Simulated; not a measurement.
What PBE and r²SCAN cost for CaHf7O15

The system is a periodic cell of composition CaHf7O15. A relaxation of cell and atoms at the r²SCAN level (23 atoms, 2×4×4 k mesh) took 5.7 min, on 8 threads of an AMD EPYC 7R43 (Zen 3). Every run below took under ten minutes.

Starting cell: 23 atoms, space group P1, edges of 10.064, 5.032 and 5.172 Å, angles of 90°, 11.39 Å³ per atom. Relaxations of cell and atoms, run with an electronic-structure code. Settings: a 2×4×4 k mesh; no spin polarisation.

Method  Basis                         Relaxed volume (Å³/atom)  Gap (eV)  Wall time  Hardware
PBE     PAW (an earlier set), 420 eV  12.62                     4.00      5.2 min    8 threads, Intel Xeon Platinum 8488C (Sapphire Rapids)
PBEsol  PAW (an earlier set), 420 eV  11.48                     3.01      3.3 min    8 threads, Intel Xeon Platinum 8488C (Sapphire Rapids)
r²SCAN  PAW (an earlier set), 500 eV  11.61                     3.57      5.7 min    8 threads, AMD EPYC 7R43 (Zen 3)

No ratio to PBE is drawn for r²SCAN, since the runs differ in hardware and settings.

The r²SCAN run was launched with:
    dft run input.yaml --threads 8 --pin off --max-ram 24576MiB --backend cpu --events-out ev --progress --plain --runs-dir out

Times are wall-clock times, each measured once on a host shared with other jobs, which makes it rough. The program was a development build of December 2026, and later builds may differ in speed. Gaps are read on the k mesh, which can miss the band edges. The results hold for the settings shown, and need not be converged.
